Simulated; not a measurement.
Timings for CH4FGeSn: HF and r²SCAN

CH4FGeSn (SMILES [CH3][SnH]=[Ge+][F]) has 8 atoms, and is taken here with a charge of +1 and with spin multiplicity 1. A run at the r²SCAN-D4/def2-SVP level (106 basis functions) needed 1.1 s, on 2 threads of an Intel Xeon 6975P-C (Granite Rapids).

Neighbour distances include: Sn–Ge 3.01 Å, Sn–C 2.21 Å, Ge–F 1.74 Å, Sn–H 1.78 Å. Single points, computed with an electronic-structure code. Each one ran with 2 threads of an Intel Xeon 6975P-C (Granite Rapids).

Method     Basis                     Energy (hartree)  HOMO–LUMO gap (eV)  Wall time  Notes
r²SCAN-D4  def2-SVP (106 functions)  −2431.02459       1.90                1.1 s      no search from other starts; core potential
HF         STO-3G (59 functions)     −8152.64931       –                   0.44 s

No cost ratio is given, since the runs differ in settings.

The r²SCAN-D4/def2-SVP run was launched with:
    dft run input.yaml --threads 2 --pin off --max-ram 4350MiB --events-out events.jsonl --progress --plain --runs-dir runs

Each time is the wall time of a single run on a shared host, where other jobs can slow it. The program was a development build of December 2026, and later builds may differ in speed. Unless noted, its times include a search for a lower state from other starts. The results hold for the settings shown, and need not be converged.
